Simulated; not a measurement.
What PBE and r²SCAN cost for Pb2F

The system is a periodic cell of composition Pb2F. A run at the r²SCAN level (3 atoms, 12×12×6 k mesh) needed 1.8 min, on 1 thread of an Arm Neoverse V1. Every run below took under five minutes.

Cell: 3 atoms, edges of 3.454, 3.567 and 7.983 Å, angles of 102.4°, 101.5° and 59°, 27.28 Å³ per atom. Single points with forces and stress, computed with an electronic-structure code. Settings: a 12×12×6 k mesh; no spin polarisation. Each one ran with 1 thread of an Arm Neoverse V1.

Method  Basis        Gap (eV)  Pressure (GPa)  Largest force (eV/Å)  Wall time  Notes
PBE     PAW, 420 eV  none      0.0             0.000                 2.6 min    also bands on a path, DOS, Bader charges, populations and fields on a grid
r²SCAN  PAW, 500 eV  none      −1.7            0.256                 1.8 min

No cost ratio is given, since the runs differ in settings.

The r²SCAN run was launched with:
    dft run input.yaml --threads 1 --pin off --max-ram 2560MiB --backend cpu --events-out ev --progress --plain --runs-dir out

Each time is the wall time of a single run on a shared host, where other jobs can slow it. The times of the program are those of a development build of December 2026. Results belong to these settings; their convergence is not shown here.
